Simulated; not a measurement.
# How long does CCSD(T) take for C2H5BSi?

C2H5BSi has 9 atoms, and is taken here as neutral and with spin multiplicity 1. A run at the CCSD(T)/def2-TZVPP level (205 basis functions) took 73 s, on 2 threads of an Arm Neoverse V1.

Neighbour distances include: Si–C 1.85 Å, C–C 1.35 Å, B–C 1.46 to 1.48 Å, Si–H 1.48 to 1.49 Å. Single points, computed with an electronic-structure code. Settings: def2-TZVPP (205 functions). Each run used 2 threads of an Arm Neoverse V1.
- PBE-D4: 3.0 s; energy −393.23949 hartree
- r²SCAN-D4: 6.0 s; energy −393.44642 hartree
- B3LYP-D4: 3.5 s; energy −393.58265 hartree
- PBE0-D4: 3.8 s; energy −393.28640 hartree, HOMO–LUMO gap 6.78 eV
- ωB97M-V: 12 s; energy −393.46632 hartree
- CCSD(T) (8 frozen orbitals): 73 s; energy −392.84351 hartree, correlation energy −0.58703 hartree

On like hardware and at like settings, r²SCAN-D4 took about 2.0 times as long as PBE-D4, ωB97M-V about 3.9 times and CCSD(T) about 25 times.

The CCSD(T) run was launched with `dft run in.yaml --threads 2 --pin off --events-out ev --progress --plain --max-ram 4352MiB`.

Times are wall-clock times, each measured once on a shared host, where other jobs can slow it. The times of the program are those of a development build of December 2026. Unless noted, its times include a search for a lower state from other starts. The results hold for the settings shown, and need not be converged.
